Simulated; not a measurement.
# Timings for BH3SO2: PBE, CCSD(T) and more

BH3SO2 has 7 atoms, and is taken here as neutral and with spin multiplicity 1. A run at the CCSD(T)/def2-TZVPP level (177 basis functions) finished in 53 s, on 2 threads of an Arm Neoverse V1. Every run below took under a minute.

Neighbour distances include: S–O 1.67 Å, B–O 1.36 Å, S–H 1.35 Å, O–H 0.96 Å. Single points, run with an electronic-structure code. Settings: def2-TZVPP (177 functions). Each run used 2 threads of an Arm Neoverse V1.
- PBE-D4: 2.0 s; energy −575.08344 hartree
- r²SCAN-D4: 4.1 s; energy −575.33271 hartree
- B3LYP-D4: 2.8 s; energy −575.48339 hartree
- PBE0-D4: 2.7 s; energy −575.11733 hartree, HOMO–LUMO gap 6.17 eV
- ωB97M-V: 9.0 s; energy −575.37450 hartree
- CCSD(T) (8 frozen orbitals): 53 s; energy −574.65507 hartree, correlation energy −0.80701 hartree

On like hardware and at like settings, r²SCAN-D4 took about 2.0 times as long as PBE-D4, ωB97M-V about 4.5 times and CCSD(T) about 26 times.

The CCSD(T) run was launched with `dft run in.yaml --threads 2 --pin off --events-out ev --progress --plain --max-ram 4352MiB`.

Times are wall-clock times, each measured once on a host shared with other jobs, which makes it rough. The times of the program are those of a development build of December 2026. Unless noted, its times include a search for a lower state from other starts. The results hold for the settings shown, and need not be converged.
